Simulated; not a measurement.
Timings for C2H6FNO: RPBE and B97M-V

C2H6FNO (SMILES NC(F)CO) has 11 atoms, and is taken here as neutral and with spin multiplicity 3, which need not be its ground state. A run at the B97M-V/def2-mTZVPP level (140 basis functions) needed 12 s, on 4 threads of an Arm Neoverse V1.

Neighbour distances include: C–F 1.43 Å, C–O 1.41 Å, C–N 1.40 Å, C–C 1.51 Å. Single points, run with an electronic-structure code. Each run used 4 threads of an Arm Neoverse V1.

Method  Basis                        Energy (hartree)  Dipole (D)  Wall time  Notes
RPBE    aug-cc-pVDZ (169 functions)  −309.45718        –           40 s       restricted open-shell
B97M-V  def2-mTZVPP (140 functions)  −309.41760        1.96        12 s       unrestricted; density fitting; also forces

No cost ratio is given, since the runs differ in settings.

The B97M-V/def2-mTZVPP run was launched with:
    dft run in.yaml --threads 4 --pin off --events-out ev --progress --plain --max-ram 10444MiB

Each time is the wall time of a single run on a host shared with other jobs, which makes it rough. The program was a development build of December 2026, and later builds may differ in speed. Unless noted, its times include a search for a lower state from other starts. Results belong to these settings; their convergence is not shown here.
